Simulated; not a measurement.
# How long does CCSD(T) take for C2H7MoNO2?

C2H7MoNO2 (SMILES C[N]=[Mo]([CH3])(=[O])[OH]) has 13 atoms, and is taken here as neutral and with spin multiplicity 3, which need not be its ground state. A run at the CCSD(T)/def2-SVP level (136 basis functions) finished in 7.4 min, on 2 threads of an Arm Neoverse V2.

Neighbour distances include: Mo–O 1.67 to 1.89 Å, Mo–N 1.94 Å, Mo–C 2.11 Å, C–N 1.41 Å. Single points, run with an electronic-structure code. Settings: unrestricted; core potential. Hardware for each run: 2 threads of an Arm Neoverse V2.
- MP2 (def2-TZVPP, 309 functions; 5 frozen orbitals): 75 s; energy −353.19903 hartree, correlation energy −1.56386 hartree
- CCSD(T) (def2-SVP, 136 functions; 5 frozen orbitals): 7.4 min; energy −352.51607 hartree, correlation energy −1.25811 hartree

No cost ratio is given, since the runs differ in settings.

Another geometry was used too. Neighbour distances include: Mo–O 1.68 to 1.88 Å, Mo–N 1.72 Å, Mo–C 2.11 Å, C–N 1.42 Å. Single point, run with an electronic-structure code. Settings: def2-SVPD (196 functions); unrestricted; core potential. PBE0 took 47 s on 2 threads of an Arm Neoverse V2. Result: energy −353.25951 hartree.

Another geometry was used too. Neighbour distances include: Mo–O 1.67 to 1.76 Å, Mo–N 1.79 Å, Mo–C 2.26 Å, C–N 1.40 Å. Single point, run with an electronic-structure code. Settings: def2-SVP (136 functions); unrestricted; no search from other starts; core potential. r²SCAN-D4 took 9.0 s on 2 threads of an Arm Neoverse V2. Result: energy −353.46982 hartree.

The CCSD(T)/def2-SVP run was launched with `dft run input.yaml --threads 2 --pin off --max-ram 6090MiB --events-out events.jsonl --progress --plain --runs-dir runs`.

Each time is the wall time of a single run on a shared host, where other jobs can slow it. The times of the program are those of a development build of December 2026. Unless noted, its times include a search for a lower state from other starts. Results belong to these settings; their convergence is not shown here.
